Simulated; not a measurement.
# What r²SCAN and CCSD(T) cost for CClLiSi

CClLiSi has 4 atoms, and is taken here as neutral and with spin multiplicity 1. A run at the CCSD(T)/def2-TZVPP level (134 basis functions) needed 34 s, on 1 thread of an Intel Xeon at 2.5 GHz (Skylake/Cascade Lake). Every run below took under a minute.

Neighbour distances include: C–Cl 1.74 Å, Si–C 1.66 Å, Li–Cl 2.42 Å, Li–Si 2.72 Å. Single points, computed with an electronic-structure code. Each run used 1 thread of an Intel Xeon at 2.5 GHz (Skylake/Cascade Lake).

| Method | Basis | Energy (hartree) | Correlation energy (hartree) | HOMO–LUMO gap (eV) | Dipole (D) | Wall time | Notes |
| --- | --- | --- | --- | --- | --- | --- | --- |
| PBE0 | def2-TZVPD (143 functions) | −794.95347 | – | 4.18 | 5.63 | 9.3 s | also forces |
| CCSD(T) | def2-TZVPP (134 functions) | −794.25852 | −0.55535 | – | – | 34 s | 11 frozen orbitals |

No cost ratio is given, since the runs differ in settings.

Another geometry was used too. Neighbour distances include: C–Cl 1.88 Å, Si–C 1.77 Å, Li–Cl 2.33 Å, Li–Si 2.96 Å. Single point, run with an electronic-structure code. Settings: def2-SVP (59 functions); no search from other starts. r²SCAN-D4 took 4.2 s on 1 thread of an Intel Xeon at 2.5 GHz (Skylake/Cascade Lake). Result: energy −794.86428 hartree.

A busy host probably lengthened the run of r²SCAN-D4.

The CCSD(T)/def2-TZVPP run was launched with `dft run input.yaml --threads 1 --pin off --max-ram 2610MiB --events-out events.jsonl --progress --plain --runs-dir runs`.

Each time is the wall time of a single run on a host shared with other jobs, which makes it rough. The program was a development build of December 2026, and later builds may differ in speed. Unless noted, its times include a search for a lower state from other starts. The results hold for the settings shown, and need not be converged.
